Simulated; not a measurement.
CH6GeOTe at 8 levels of theory: results, times and hardware

CH6GeOTe (SMILES [GeH3][O]C[TeH]) has 10 atoms, and is taken here as neutral and with spin multiplicity 1. A run at the CCSD(T)/def2-TZVPP level (244 basis functions) finished in 1.7 min, on 4 threads of an Intel Xeon 6975P-C (Granite Rapids). Every run below took under five minutes.

Neighbour distances include: C–Te 2.15 Å, Ge–O 1.79 Å, C–O 1.39 Å, Te–H 1.66 Å. Single points, run with an electronic-structure code. Settings: core potential. Hardware for each run: 4 threads of an Intel Xeon 6975P-C (Granite Rapids).

Method     Basis                       Energy (hartree)  Correlation energy (hartree)  HOMO–LUMO gap (eV)  Dipole (D)  Wall time  Notes
PBE-D4     def2-TZVPP (244 functions)  −2461.54195       –                             3.68                2.00        2.4 s      also forces
r²SCAN-D4  def2-TZVPP (244 functions)  −2462.03263       –                             4.13                2.15        3.8 s      also forces
B3LYP-D4   def2-TZVPP (244 functions)  −2462.15361       –                             5.05                2.10        4.7 s      also forces
PBE0-D4    def2-TZVPP (244 functions)  −2461.62052       –                             5.52                –           2.9 s
ωB97X-V    def2-TZVPP (244 functions)  −2461.75596       –                             9.72                –           6.5 s
B2PLYP     def2-TZVPP (244 functions)  −2461.36336       –                             –                   –           6.5 s      15 frozen orbitals
MP2        def2-QZVPP (465 functions)  −2460.27051       −1.59601                      –                   –           23 s       15 frozen orbitals
CCSD(T)    def2-TZVPP (244 functions)  −2459.80635       −1.18210                      –                   –           1.7 min    15 frozen orbitals

At the same numerical settings on the same kind of machine, r²SCAN-D4/def2-TZVPP took about 1.6 times as long as PBE-D4/def2-TZVPP, and B3LYP-D4/def2-TZVPP about 2.0 times. No ratio to PBE-D4/def2-TZVPP is drawn for the other higher levels, since the runs differ in settings.

The CCSD(T)/def2-TZVPP run was launched with:
    dft run in.yaml --threads 4 --pin off --events-out ev --progress --plain --max-ram 10444MiB

Times are wall-clock times, each measured once on a host shared with other jobs, which makes it rough. The program was a development build of December 2026, and later builds may differ in speed. Unless noted, its times include a search for a lower state from other starts. Results belong to these settings; their convergence is not shown here.
